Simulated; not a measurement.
# The cost of calculations on CHAlBBrCl

CHAlBBrCl has 6 atoms, and is taken here as neutral and with spin multiplicity 2. A run at the r²SCAN-D4/def2-SVP level (101 basis functions) finished in 11 s, on 2 threads of an Intel Xeon at 2.7 GHz.

Neighbour distances include: Al–Cl 2.29 Å, C–Cl 1.86 Å, B–Cl 1.70 Å, Al–C 1.88 Å. No bond of normal length joins CAlBCl and HBr, which come within 3.55 Å. Single points, run with an electronic-structure code. Settings: unrestricted. Each run used 2 threads of an Intel Xeon at 2.7 GHz.

| Method | Basis | Energy (hartree) | Wall time | Notes |
| --- | --- | --- | --- | --- |
| r²SCAN-D4 | def2-SVP (101 functions) | −3339.31870 | 11 s | no search from other starts |
| HF | STO-3G (47 functions) | −3300.20195 | 8.7 s |  |

No ratio is drawn from the two times, since the runs differ in settings. ⟨S²⟩ of the unrestricted determinant reaches 2.28, against 0.75 for a pure spin state.

The r²SCAN-D4/def2-SVP run was launched with `dft run input.yaml --threads 2 --pin off --max-ram 4350MiB --events-out events.jsonl --progress --plain --runs-dir runs`.

Times are wall-clock times, each measured once on a shared host, where other jobs can slow it. The program was a development build of December 2026, and later builds may differ in speed. Unless noted, its times include a search for a lower state from other starts. The results hold for the settings shown, and need not be converged.
